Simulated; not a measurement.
# What r²SCAN and CCSD(T) cost for C2H6BrGaS

C2H6BrGaS (SMILES [CH3][Ga]([Br])[CH2]S) has 11 atoms, and is taken here as neutral and with spin multiplicity 1. A run at the CCSD(T)/def2-SVP level (140 basis functions) needed 17 s, on 2 threads of an Intel Xeon 6975P-C (Granite Rapids). Every run below took under a minute.

Neighbour distances include: Ga–Br 2.32 Å, Ga–C 1.95 to 1.97 Å, C–S 1.83 Å, S–H 1.35 Å. Single points, run with an electronic-structure code. Hardware for each run: 2 threads of an Intel Xeon 6975P-C (Granite Rapids).

| Method | Basis | Energy (hartree) | Correlation energy (hartree) | HOMO–LUMO gap (eV) | Dipole (D) | Wall time | Notes |
| --- | --- | --- | --- | --- | --- | --- | --- |
| PBE0 | def2-SVPD (194 functions) | −4975.57522 | – | 5.51 | 1.49 | 6.3 s | also forces |
| MP2 | def2-TZVPP (284 functions) | −4973.56559 | −1.03043 | – | – | 9.0 s | 25 frozen orbitals |
| CCSD(T) | def2-SVP (140 functions) | −4972.66770 | −0.92369 | – | – | 17 s | 25 frozen orbitals |

No ratio to PBE0/def2-SVPD is drawn for MP2/def2-TZVPP or CCSD(T)/def2-SVP, since the runs differ in settings.

Another geometry was used too. Neighbour distances include: Ga–Br 2.31 Å, Ga–C 2.05 to 2.08 Å, C–S 1.83 Å, S–H 1.34 Å. Single point, run with an electronic-structure code. Settings: def2-SVP (140 functions); no search from other starts. r²SCAN-D4 took 2.1 s on 2 threads of an Intel Xeon 6975P-C (Granite Rapids). Result: energy −4976.25163 hartree, HOMO–LUMO gap 3.62 eV.

The CCSD(T)/def2-SVP run was launched with `dft run input.yaml --threads 2 --pin off --max-ram 5220MiB --events-out events.jsonl --progress --plain --runs-dir runs`.

Each time is the wall time of a single run on a shared host, where other jobs can slow it. The times of the program are those of a development build of December 2026. Unless noted, its times include a search for a lower state from other starts. Results belong to these settings; their convergence is not shown here.
